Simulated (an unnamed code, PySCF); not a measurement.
C6H6F2 at 3 levels of theory: results, times and hardware

C6H6F2 (SMILES FC1=CCC(F)C=C1) has 14 atoms, and is taken here as neutral and with spin multiplicity 1. An NMR calculation at the B3LYP/pcSseg-1 level (166 basis functions) finished in PySCF.

Neighbour distances: C–F 1.35 to 1.40 Å, C–C 1.33 to 1.53 Å, C–H 1.08 to 1.10 Å. Single points, computed with the unnamed code. Hardware for each run: 2 threads of an AMD EPYC (Zen 3).

Method     Basis                     Energy (hartree)  HOMO–LUMO gap (eV)  Wall time  Notes
r²SCAN-D4  def2-SVP (142 functions)  −431.34637        3.76                6.9 s      no search from other starts
HF         STO-3G (46 functions)     −423.94826        –                   1.0 s

No cost ratio is given, since the runs differ in settings.

Another geometry was used too. Neighbour distances: C–F 1.33 to 1.39 Å, C–C 1.34 to 1.52 Å, C–H 1.09 to 1.11 Å. NMR calculation, computed with PySCF 2.14.0 (with in-house routines). Settings: pcSseg-1 (166 functions); density fitting; B3LYP. Result: mean C shielding 69.4 ppm, mean H shielding 26.75 ppm, HOMO–LUMO gap 5.00 eV.

The r²SCAN-D4/def2-SVP run was launched with:
    dft run input.yaml --threads 2 --pin off --max-ram 5220MiB --events-out events.jsonl --progress --plain --runs-dir runs

Each time is the wall time of a single run on a host shared with other jobs, which makes it rough. The unnamed code was a development build of December 2026, and later builds may differ in speed. Unless noted, its times include a search for a lower state from other starts. Results belong to these settings; their convergence is not shown here.
